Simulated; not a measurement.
# Al2H: results and run times by method

Al2H has 3 atoms, and is taken here with a charge of −1 and with spin multiplicity 3, which need not be its ground state. A run at the CCSD(T)/def2-TZVPPD level (113 basis functions) needed 1.9 s, on 4 threads of an Arm Neoverse V2, building on an earlier run. Every run below took under ten seconds.

Neighbour distances: Al–Al 2.54 Å, Al–H 1.67 Å. Single points, run with an electronic-structure code. Settings: unrestricted. Hardware for each run: 4 threads of an Arm Neoverse V2.

| Method | Basis | Energy (hartree) | Correlation energy (hartree) | Wall time | Notes |
| --- | --- | --- | --- | --- | --- |
| LDA | def2-TZVPD (95 functions) | −483.32622 | – | 0.40 s | no search from other starts; started from an earlier run |
| PBE-D4 | def2-TZVPD (95 functions) | −485.16793 | – | 0.80 s | no search from other starts; started from an earlier run |
| B97M-V | def2-TZVPD (95 functions) | −485.31719 | – | 2.4 s | no search from other starts; started from an earlier run |
| r²SCAN-D4 | def2-TZVPD (95 functions) | −485.37871 | – | 1.7 s | no search from other starts; started from an earlier run |
| HF | STO-3G (19 functions) | −478.08198 | – | 0.05 s | no search from other starts |
| BHLYP-D4 | def2-TZVPD (95 functions) | −485.42900 | – | 1.0 s | no search from other starts; started from an earlier run |
| CAM-B3LYP-D4 | def2-TZVPD (95 functions) | −485.43047 | – | 1.1 s | no search from other starts; started from an earlier run |
| PBE0-D4 | def2-TZVPD (95 functions) | −485.20807 | – | 1.4 s | started from an earlier run |
| MP2 | def2-TZVPD (95 functions) | −484.50249 | −0.11878 | 0.50 s | 10 frozen orbitals; no search from other starts; started from an earlier run |
| RPA@PBE | def2-TZVPD (95 functions) | −484.64641 | −0.29240 | 0.95 s | 10 frozen orbitals; no search from other starts; started from an earlier run |
| CCSD(T) | def2-TZVPPD (113 functions) | −484.55200 | −0.16803 | 1.9 s | 10 frozen orbitals; no search from other starts; started from an earlier run |

No ratio to PBE-D4/def2-TZVPD is drawn for the higher levels, because of different settings or a start from an earlier run. The highest filled level lies above zero in at least one run, where the extra charge is then held only by the finite basis. ⟨S²⟩ of the unrestricted determinant reaches 2.28, against 2.00 for a pure spin state. The T1 diagnostic reaches 0.065, so coupled cluster is less dependable here than usual.

The CCSD(T)/def2-TZVPPD run was launched with `dft run in.yaml --threads 4 --pin off --events-out ev --progress --plain --max-ram 3916MiB`.

Times are wall-clock times, each measured once on a shared host, where other jobs can slow it. The times of the program are those of a development build of December 2026. Unless noted, its times include a search for a lower state from other starts. The results hold for the settings shown, and need not be converged.
